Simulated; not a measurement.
# K8BeNb8O24: results and run times by method

The system is a supercell of composition K8BeNb8O24 with a charge of +2 per cell. A run at the HSE06 level (41 atoms, 1×1×1 shifted k mesh) took 11 s, on one NVIDIA GB300 GPU and 8 threads of an Arm Neoverse V2.

Cell: 41 atoms, edges of 7.973 Å, angles of 90°, 12.36 Å³ per atom. Single points with forces, populations and analysis of states, computed with an electronic-structure code. Settings: a 1×1×1 shifted k mesh; no spin polarisation; symmetry off. Hardware for each run: one NVIDIA GB300 GPU and 8 threads of an Arm Neoverse V2.
- r²SCAN (plane waves to 500 eV with PAW): 3.3 s; gap 3.03 eV, largest force 0.183 eV/Å
- HSE06 (plane waves to 420 eV with PAW): 11 s; gap 4.07 eV, largest force 0.412 eV/Å

No ratio is drawn from the two times, since the runs differ in settings.

The HSE06 run was launched with `dft run in.yaml --threads 8 --pin off --max-ram 118750MiB --runs-dir r --events-out ev --progress --plain --backend cuda --devices 0,`.

Times are wall-clock times, each measured once on a shared host, where other jobs can slow it. Other jobs may have used the GPU too. The program was a development build of December 2026, and later builds may differ in speed. Gaps lie between the cell's highest filled and lowest empty level on the k mesh. The 1×1×1 mesh is coarse, and a denser one would cost more. The results hold for the settings shown, and need not be converged.
